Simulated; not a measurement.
# CH3BLi at 2 levels of theory: results, times and hardware

CH3BLi has 6 atoms, and is taken here as neutral and with spin multiplicity 2. A run at the r²SCAN-D4/def2-SVP level (52 basis functions) needed 2.4 s, on 1 thread of an Arm Neoverse V1. Every run below took under ten seconds.

Neighbour distances include: B–C 1.43 Å, Li–C 2.31 Å, Li–B 2.01 Å, C–H 1.09 to 1.10 Å. Single points, computed with an electronic-structure code. Settings: unrestricted. Each run used 1 thread of an Arm Neoverse V1.
- r²SCAN-D4 (def2-SVP, 52 functions; no search from other starts): 2.4 s; energy −72.09288 hartree
- HF (STO-3G, 18 functions): 0.16 s; energy −70.73756 hartree

No ratio is drawn from the two times, since the runs differ in settings. ⟨S²⟩ of the unrestricted determinant reaches 1.01, against 0.75 for a pure spin state.

The r²SCAN-D4/def2-SVP run was launched with `dft run input.yaml --threads 1 --pin off --max-ram 2610MiB --events-out events.jsonl --progress --plain --runs-dir runs`.

Each time is the wall time of a single run on a shared host, where other jobs can slow it. The program was a development build of December 2026, and later builds may differ in speed. Unless noted, its times include a search for a lower state from other starts. The results hold for the settings shown, and need not be converged.
